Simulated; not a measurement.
# The cost of calculations on B8P8

B8P8 has 16 atoms, and is taken here with a charge of −1 and with spin multiplicity 2. A run at the PBE0-D4/def2-SVP level (256 basis functions) needed 34 s, on 4 threads of an Arm Neoverse V2.

Neighbour distances: P–P 2.25 to 2.34 Å, B–P 1.82 to 2.07 Å, B–B 1.54 to 2.01 Å. Single points, run with an electronic-structure code. Settings: def2-SVP (256 functions); unrestricted; no search from other starts. Each run used 4 threads of an Arm Neoverse V2.

| Method | Energy (hartree) | Wall time | Notes |
| --- | --- | --- | --- |
| PBE-D4 | −2927.28546 | 16 s | started from an earlier run |
| PBE0-D4 | −2927.51955 | 34 s |  |

No cost ratio is given, since the runs differ in settings.

The PBE0-D4 run was launched with `dft run in.yaml --threads 4 --pin off --events-out ev --progress --plain --max-ram 6963MiB`.

Each time is the wall time of a single run on a shared host, where other jobs can slow it. The times of the program are those of a development build of December 2026. The results hold for the settings shown, and need not be converged.
